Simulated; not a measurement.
# Ti6H20O22 at 6 levels of theory: results, times and hardware

Ti6H20O22 has 48 atoms, and is taken here as neutral and with spin multiplicity 1. A run at the PBE0-D4/def2-SVP level (594 basis functions) took 8.5 s, on one NVIDIA H100 GPU and 2 threads of an AMD EPYC 7R13 (Zen 3), building on an earlier run. Every run below took under a minute.

Neighbour distances: Ti–Ti 3.33 to 3.79 Å, Ti–O 1.75 to 2.29 Å, Ti–H 2.37 Å, O–H 0.97 to 1.05 Å. Single points, run with an electronic-structure code. Settings: no search from other starts. Each run used one NVIDIA H100 GPU and 2 threads of an AMD EPYC 7R13 (Zen 3).
- LDA (def2-SVP, 594 functions; density fitting; started from an earlier run): 8.0 s; energy −6739.60096 hartree, HOMO–LUMO gap 3.37 eV
- revPBE-D4 (def2-SVP, 594 functions; density fitting; started from an earlier run): 6.0 s; energy −6762.43610 hartree, HOMO–LUMO gap 3.40 eV
- r²SCAN-D4 (def2-SVP, 594 functions; density fitting; started from an earlier run): 12 s; energy −6762.55027 hartree, HOMO–LUMO gap 3.76 eV
- HF (6-31G, 400 functions): 7.5 s; energy −6749.50299 hartree, HOMO–LUMO gap 13.95 eV
- B3LYP-D4 (6-31G, 400 functions): 11 s; energy −6764.73328 hartree, HOMO–LUMO gap 5.31 eV
- PBE0-D4 (def2-SVP, 594 functions; density fitting; started from an earlier run): 8.5 s; energy −6760.42841 hartree, HOMO–LUMO gap 5.84 eV

No ratio to LDA/def2-SVP is drawn for r²SCAN-D4/def2-SVP, B3LYP-D4/6-31G or PBE0-D4/def2-SVP, because of different settings or a start from an earlier run.

The PBE0-D4/def2-SVP run was launched with `dft run in.yaml --threads 2 --pin off --events-out ev --progress --plain --max-ram 32768MiB --backend cuda --devices 0, --max-vram 18GiB`.

Times are wall-clock times, each measured once on a shared host, where other jobs can slow it. Other jobs may have used the GPU too. The times of the program are those of a development build of December 2026. Results belong to these settings; their convergence is not shown here.
